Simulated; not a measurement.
# The cost of calculations on C2H6F2Ge

C2H6F2Ge (SMILES [CH3][GeH]([F])[CH2]F) has 11 atoms, and is taken here as neutral and with spin multiplicity 1. A run at the CCSD(T)/def2-TZVPP level (256 basis functions) needed 6.8 min, on 4 threads of an Arm Neoverse V1.

Neighbour distances include: Ge–F 1.75 Å, Ge–C 1.93 to 1.97 Å, C–F 1.39 Å, Ge–H 1.54 Å. Single points, run with an electronic-structure code. Hardware for each run: 4 threads of an Arm Neoverse V1.

| Method | Basis | Energy (hartree) | Correlation energy (hartree) | HOMO–LUMO gap (eV) | Dipole (D) | Wall time | Notes |
| --- | --- | --- | --- | --- | --- | --- | --- |
| PBE-D4 | def2-TZVPP (256 functions) | −2356.05591 | – | 6.73 | 2.40 | 3.2 s | also forces |
| r²SCAN-D4 | def2-TZVPP (256 functions) | −2356.52998 | – | 7.41 | 2.50 | 6.5 s | also forces |
| B3LYP-D4 | def2-TZVPP (256 functions) | −2356.73335 | – | 8.61 | 2.57 | 6.5 s | also forces |
| PBE0-D4 | def2-TZVPP (256 functions) | −2356.12287 | – | 9.10 | – | 4.2 s |  |
| ωB97X-V | def2-TZVPP (256 functions) | −2356.39095 | – | 13.49 | – | 10 s |  |
| B2PLYP | def2-TZVPP (256 functions) | −2356.11954 | – | – | – | 7.5 s | 13 frozen orbitals |
| MP2 | def2-QZVPP (497 functions) | −2355.12511 | −1.44009 | – | – | 40 s | 13 frozen orbitals |
| CCSD(T) | def2-TZVPP (256 functions) | −2354.80118 | −1.17108 | – | – | 6.8 min | 13 frozen orbitals |

With matching settings and hardware, r²SCAN-D4/def2-TZVPP took about 2.1 times as long as PBE-D4/def2-TZVPP, and B3LYP-D4/def2-TZVPP about 2.1 times. No ratio to PBE-D4/def2-TZVPP is drawn for the other higher levels, since the runs differ in settings.

The CCSD(T)/def2-TZVPP run was launched with `dft run in.yaml --threads 4 --pin off --events-out ev --progress --plain --max-ram 10444MiB`.

Times are wall-clock times, each measured once on a host shared with other jobs, which makes it rough. The times of the program are those of a development build of December 2026. Unless noted, its times include a search for a lower state from other starts. The results hold for the settings shown, and need not be converged.
